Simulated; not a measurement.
# How long does CCSD(T) take for Si2NH5F2?

Si2NH5F2 (SMILES F[SiH2]N[SiH2]F) has 10 atoms, and is taken here as neutral and with spin multiplicity 1. A run at the CCSD(T)/def2-TZVPP level (247 basis functions) took 35 s, on 4 threads of an Intel Xeon 6975P-C (Granite Rapids). Every run below took under a minute.

Neighbour distances: Si–F 1.60 Å, Si–N 1.71 Å, Si–H 1.48 Å, N–H 1.01 Å. Single points, run with an electronic-structure code. Each one ran with 4 threads of an Intel Xeon 6975P-C (Granite Rapids).

| Method | Basis | Energy (hartree) | Correlation energy (hartree) | HOMO–LUMO gap (eV) | Dipole (D) | Wall time | Notes |
| --- | --- | --- | --- | --- | --- | --- | --- |
| BLYP-D4 | def2-TZVPP (247 functions) | −836.72856 | – | 6.64 | – | 1.1 s |  |
| revPBE-D4 | def2-TZVPP (247 functions) | −836.55608 | – | 6.73 | – | 1.1 s |  |
| B97M-V | def2-TZVPP (247 functions) | −836.52697 | – | 7.29 | – | 3.4 s |  |
| r²SCAN-D4 | def2-TZVPP (247 functions) | −836.59430 | – | 7.48 | 1.08 | 2.1 s | also forces |
| BHLYP-D4 | def2-TZVPP (247 functions) | −836.67260 | – | 11.06 | – | 1.6 s |  |
| HSE06-D4 | def2-TZVPP (247 functions) | −836.23454 | – | 8.19 | – | 1.8 s |  |
| PBE0-D4 | def2-TZVPP (247 functions) | −836.25922 | – | 8.97 | – | 1.6 s |  |
| PBE-QIDH | def2-TZVPP (247 functions) | −836.06230 | – | – | – | 2.9 s | 13 frozen orbitals |
| MP2 | pcseg-2 (228 functions) | −835.36566 | −0.93162 | – | – | 3.8 s | 13 frozen orbitals; also forces |
| RPA@PBE | def2-TZVPP (247 functions) | −835.90911 | −1.52998 | – | – | 2.7 s | 13 frozen orbitals |
| CCSD(T) | def2-TZVPP (247 functions) | −835.46611 | −1.01634 | – | – | 35 s | 13 frozen orbitals |

At the same numerical settings on the same kind of machine, PBE-QIDH/def2-TZVPP took about 2.6 times as long as BLYP-D4/def2-TZVPP, RPA@PBE/def2-TZVPP about 2.5 times and CCSD(T)/def2-TZVPP about 32 times. No ratio to BLYP-D4/def2-TZVPP is drawn for r²SCAN-D4/def2-TZVPP or MP2/pcseg-2, since the runs differ in settings.

The CCSD(T)/def2-TZVPP run was launched with `dft run in.yaml --threads 4 --pin off --events-out ev --progress --plain --max-ram 10444MiB`.

Times are wall-clock times, each measured once on a host shared with other jobs, which makes it rough. The times of the program are those of a development build of December 2026. Unless noted, its times include a search for a lower state from other starts. The results hold for the settings shown, and need not be converged.
